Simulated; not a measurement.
# The cost of calculations on BH2SClF2

BH2SClF2 has 7 atoms, and is taken here as neutral and with spin multiplicity 1. A geometry optimisation at the PBE0-D4/6-31G* level (87 basis functions) needed 65 s, on 2 threads of an Arm Neoverse V1. Every run below took under five minutes.

Neighbour distances at the start: B–Cl 1.82 Å, B–F 1.31 Å, S–H 1.34 to 1.38 Å. No bond of normal length joins BClF2 and H2S, which come within 2.58 Å. Geometry optimisation, computed with an electronic-structure code. Settings: 6-31G* (87 functions). PBE0-D4 took 65 s on 2 threads of an Arm Neoverse V1. Result: energy −1083.73306 hartree, dipole 1.98 D.

Neighbour distances at the start: B–Cl 1.83 Å, B–F 1.32 Å, S–H 1.36 to 1.38 Å. No bond of normal length joins BClF2 and H2S, which come within 2.58 Å. Geometry optimisation, computed with an electronic-structure code. Settings: 6-31G* (87 functions). PBE-D4 took 23 s on 2 threads of an Arm Neoverse V1. Result: energy −1083.65231 hartree, dipole 1.78 D.

The PBE0-D4 run was launched with `dft run input.yaml --threads 2 --pin off --max-ram 3072MiB --backend cpu --events-out ev --progress --plain --runs-dir out`.

Times are wall-clock times, each measured once on a host shared with other jobs, which makes it rough. The times of the program are those of a development build of December 2026. Unless noted, its times include a search for a lower state from other starts. The results hold for the settings shown, and need not be converged.
